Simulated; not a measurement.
# What r²SCAN and CCSD(T) cost for C5H6AlF3

C5H6AlF3 (SMILES [CH][C][CH]1[AlH-]([CH3])[F+]C1(F)F) has 15 atoms, and is taken here as neutral and with spin multiplicity 1. A run at the CCSD(T)/def2-SVP level (160 basis functions) finished in 2.0 min, on 2 threads of an Arm Neoverse V1. Every run below took under five minutes.

Neighbour distances include: Al–F 2.11 Å, Al–C 1.94 to 2.04 Å, C–F 1.31 to 1.45 Å, C–C 1.21 to 1.50 Å. Single points, computed with an electronic-structure code. Each one ran with 2 threads of an Arm Neoverse V1.

| Method | Basis | Energy (hartree) | Correlation energy (hartree) | Wall time | Notes |
| --- | --- | --- | --- | --- | --- |
| MP2 | def2-TZVPP (374 functions) | −734.85380 | −1.62533 | 25 s | 13 frozen orbitals |
| CCSD(T) | def2-SVP (160 functions) | −733.92385 | −1.36751 | 2.0 min | 13 frozen orbitals |

No cost ratio is given, since the runs differ in settings.

Another geometry was used too. Neighbour distances include: Al–F 2.09 Å, Al–C 1.97 to 2.08 Å, C–F 1.33 to 1.42 Å, C–C 1.20 to 1.49 Å. Single point, computed with an electronic-structure code. Settings: def2-SVP (160 functions); no search from other starts. r²SCAN-D4 took 4.8 s on 2 threads of an Arm Neoverse V1. Result: energy −735.32560 hartree, HOMO–LUMO gap 5.43 eV.

The CCSD(T)/def2-SVP run was launched with `dft run input.yaml --threads 2 --pin off --max-ram 5220MiB --events-out events.jsonl --progress --plain --runs-dir runs`.

Each time is the wall time of a single run on a shared host, where other jobs can slow it. The program was a development build of December 2026, and later builds may differ in speed. Unless noted, its times include a search for a lower state from other starts. The results hold for the settings shown, and need not be converged.
